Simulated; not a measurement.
# How long does r²SCAN take for Sb2S5?

The system is a crystal of composition Sb2S5. A run at the r²SCAN level (7 atoms, 8×8×4 k mesh) needed 80 s, on 1 thread of an Intel Xeon Platinum 8259CL (Cascade Lake).

Cell: 7 atoms, space group C2/m, edges of 6.849, 6.849 and 11.878 Å, angles of 122.2°, 122.2° and 30.2°, 33.41 Å³ per atom. Single points, computed with an electronic-structure code. Settings: an 8×8×4 k mesh; no spin polarisation. Each run used 1 thread of an Intel Xeon Platinum 8259CL (Cascade Lake).

| Method | Basis | Gap (eV) | Pressure (GPa) | Largest force (eV/Å) | Wall time | Notes |
| --- | --- | --- | --- | --- | --- | --- |
| PBE | PAW, 420 eV | 1.69 | – | – | 42 s | started from an earlier run; also analysis of states |
| r²SCAN | PAW, 500 eV | 1.87 | −1.0 | 0.319 | 80 s | also forces and stress |

No cost ratio is given, since the runs differ in settings.

The r²SCAN run was launched with `dft run input.yaml --threads 1 --pin off --max-ram 2560MiB --backend cpu --events-out ev --progress --plain --runs-dir out`.

Each time is the wall time of a single run on a shared host, where other jobs can slow it. The program was a development build of December 2026, and later builds may differ in speed. Gaps are read on the k mesh, which can miss the band edges. The results hold for the settings shown, and need not be converged.
